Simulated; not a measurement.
# C7H7Br: results and run times by method

C7H7Br (SMILES C=CC1=C(Br)C=CC1) has 15 atoms, and is taken here as neutral and with spin multiplicity 1. A run at the CCSD(T)/def2-SVP level (165 basis functions) finished in 3.7 min, on 2 threads of an Intel Xeon at 2.5 GHz (Skylake/Cascade Lake). Every run below took under five minutes.

Neighbour distances: C–Br 1.89 Å, C–C 1.35 to 1.51 Å, C–H 1.09 to 1.11 Å. Single points, computed with an electronic-structure code. Hardware for each run: 2 threads of an Intel Xeon at 2.5 GHz (Skylake/Cascade Lake).
- PBE0 (def2-SVPD, 237 functions; also forces): 32 s; energy −2843.94972 hartree, HOMO–LUMO gap 4.52 eV, dipole 2.00 D
- MP2 (def2-TZVPP, 363 functions; 16 frozen orbitals): 76 s; energy −2843.00419 hartree, correlation energy −1.39602 hartree
- CCSD(T) (def2-SVP, 165 functions; 16 frozen orbitals): 3.7 min; energy −2842.25400 hartree, correlation energy −1.25520 hartree

No ratio to PBE0/def2-SVPD is drawn for MP2/def2-TZVPP or CCSD(T)/def2-SVP, since the runs differ in settings.

Another geometry was used too. Neighbour distances: C–Br 1.89 Å, C–C 1.33 to 1.50 Å, C–H 1.07 to 1.09 Å. Single point, run with an electronic-structure code. Settings: def2-SVP (165 functions); no search from other starts. r²SCAN-D4 took 8.4 s on 2 threads of an Intel Xeon at 2.5 GHz (Skylake/Cascade Lake). Result: energy −2844.38576 hartree, HOMO–LUMO gap 3.07 eV.

The CCSD(T)/def2-SVP run was launched with `dft run input.yaml --threads 2 --pin off --max-ram 5220MiB --events-out events.jsonl --progress --plain --runs-dir runs`.

Times are wall-clock times, each measured once on a shared host, where other jobs can slow it. The program was a development build of December 2026, and later builds may differ in speed. Unless noted, its times include a search for a lower state from other starts. The results hold for the settings shown, and need not be converged.
